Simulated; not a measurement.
# Timings for C6H24Ga3N3: PBE, PBE0 and more

C6H24Ga3N3 has 36 atoms, and is taken here as neutral and with spin multiplicity 3, which need not be its ground state. A run at the PBE0-D4/def2-TZVP level (567 basis functions) needed 12 s, on one NVIDIA H100 GPU and 2 threads of an AMD EPYC 7R13 (Zen 3).

Neighbour distances: Ga–N 2.03 to 2.04 Å, Ga–C 1.99 to 2.00 Å, N–H 1.03 Å, C–H 1.11 Å. Single points, computed with an electronic-structure code. Settings: def2-TZVP (567 functions); unrestricted; no search from other starts; density fitting. Each one ran with one NVIDIA H100 GPU and 2 threads of an AMD EPYC 7R13 (Zen 3).
- PBE-D4 (started from an earlier run): 7.5 s; energy −6180.67273 hartree
- r²SCAN-D4 (started from an earlier run): 12 s; energy −6181.80060 hartree
- PBE0-D4: 12 s; energy −6180.81956 hartree

No ratio to PBE-D4 is drawn for r²SCAN-D4 or PBE0-D4, because of different settings or a start from an earlier run.

The PBE0-D4 run was launched with `dft run in.yaml --threads 2 --pin off --events-out ev --progress --plain --max-ram 32768MiB --backend cuda --devices 0, --max-vram 18GiB`.

Each time is the wall time of a single run on a host shared with other jobs, which makes it rough. Other jobs may have used the GPU too. The times of the program are those of a development build of December 2026. Results belong to these settings; their convergence is not shown here.
